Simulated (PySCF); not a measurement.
# What PBE and PBE0 cost for C3H7FGe2

C3H7FGe2 (SMILES FCC#[C][GeH2][GeH3]) has 13 atoms, and is taken here as neutral and with spin multiplicity 1. An NMR calculation at the PBE0/pcSseg-1 level (185 basis functions) took 19 s in PySCF, on 1 thread of an AMD EPYC 9R14 (Zen 4). Every run below took under a minute.

Neighbour distances include: Ge–Ge 2.38 Å, Ge–C 1.90 Å, C–F 1.38 Å, C–C 1.21 to 1.45 Å. NMR calculations, computed with PySCF 2.14.0 (with in-house routines). Settings: density fitting. Hardware for each run: 1 thread of an AMD EPYC 9R14 (Zen 4).

| Method | Basis | Mean C shielding (ppm) | Mean H shielding (ppm) | HOMO–LUMO gap (eV) | Wall time | Notes |
| --- | --- | --- | --- | --- | --- | --- |
| PBE | pcSseg-1 (185 functions) | 89.4 | 27.32 | 5.35 | 25 s |  |
| CAM-B3LYP | pcseg-1 (145 functions) | 105.0 | 27.78 | 9.96 | 19 s | also field gradients |
| PBE0 | pcSseg-1 (185 functions) | 93.8 | 27.53 | 7.52 | 19 s | also field gradients |

No ratio to PBE/pcSseg-1 is drawn for CAM-B3LYP/pcseg-1 or PBE0/pcSseg-1, since the runs differ in settings.

Each time is the wall time of a single run on a host shared with other jobs, which makes it rough. The results hold for the settings shown, and need not be converged.
